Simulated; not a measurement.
# Timings for PtZn: PBE and r²SCAN

The system is a crystal of composition PtZn. A run at the r²SCAN level (4 atoms, 8×12×8 k mesh) took 34 s, on 1 thread of an Intel Xeon at 2.7 GHz. Every run below took under five minutes.

Cell: 4 atoms, space group Pmma, edges of 4.470, 2.923 and 4.473 Å, angles of 90°, 14.61 Å³ per atom. Single points with forces and stress, run with an electronic-structure code. Settings: an 8×12×8 k mesh; no spin polarisation. Each run used 1 thread of an Intel Xeon at 2.7 GHz.

| Method | Basis | Gap (eV) | Pressure (GPa) | Wall time | Notes |
| --- | --- | --- | --- | --- | --- |
| PBE | PAW, 420 eV | none | 0.0 | 72 s | also bands on a path, DOS, Bader charges and populations |
| r²SCAN | PAW, 500 eV | none | −5.7 | 34 s |  |

No cost ratio is given, since the runs differ in settings.

The r²SCAN run was launched with `dft run input.yaml --threads 1 --pin off --max-ram 2560MiB --backend cpu --events-out ev --progress --plain --runs-dir out`.

Each time is the wall time of a single run on a shared host, where other jobs can slow it. The program was a development build of December 2026, and later builds may differ in speed. The results hold for the settings shown, and need not be converged.
